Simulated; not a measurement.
# What PBE and r²SCAN cost for TaRu2Ge

The system is a crystal of composition TaRu2Ge. A relaxation of cell and atoms at the r²SCAN level (4 atoms, 14×14×14 k mesh) took 8.1 min, on 1 thread of an Arm Neoverse V1. Every run below took under ten minutes.

Starting cell: 4 atoms, space group Fm-3m, edges of 4.391 Å, angles of 60°, 14.97 Å³ per atom. Relaxation of cell and atoms, run with an electronic-structure code. Further output: populations. Settings: plane waves to 500 eV with PAW; a 14×14×14 k mesh; spin-polarised. r²SCAN took 8.1 min on 1 thread of an Arm Neoverse V1. Result: relaxed volume 14.70 Å³/atom, no gap, net moment 0.90 μB.

Starting cell: 4 atoms, space group Fm-3m, edges of 4.370 Å, angles of 60°, 14.76 Å³ per atom. Relaxation of cell and atoms, computed with an electronic-structure code. Settings: plane waves to 420 eV with PAW; a 6×6×6 k mesh; no spin polarisation. PBE took 7.1 s on 1 thread of an Arm Neoverse V2. Result: relaxed volume 14.97 Å³/atom, no gap.

The r²SCAN run was launched with `dft run input.yaml --threads 1 --pin off --max-ram 2560MiB --backend cpu --events-out ev --progress --plain --runs-dir out`.

Times are wall-clock times, each measured once on a host shared with other jobs, which makes it rough. The program was a development build of December 2026, and later builds may differ in speed. With spin, its times can include a search for a lower state. Some runs may not have reached the lowest state. Results belong to these settings; their convergence is not shown here.
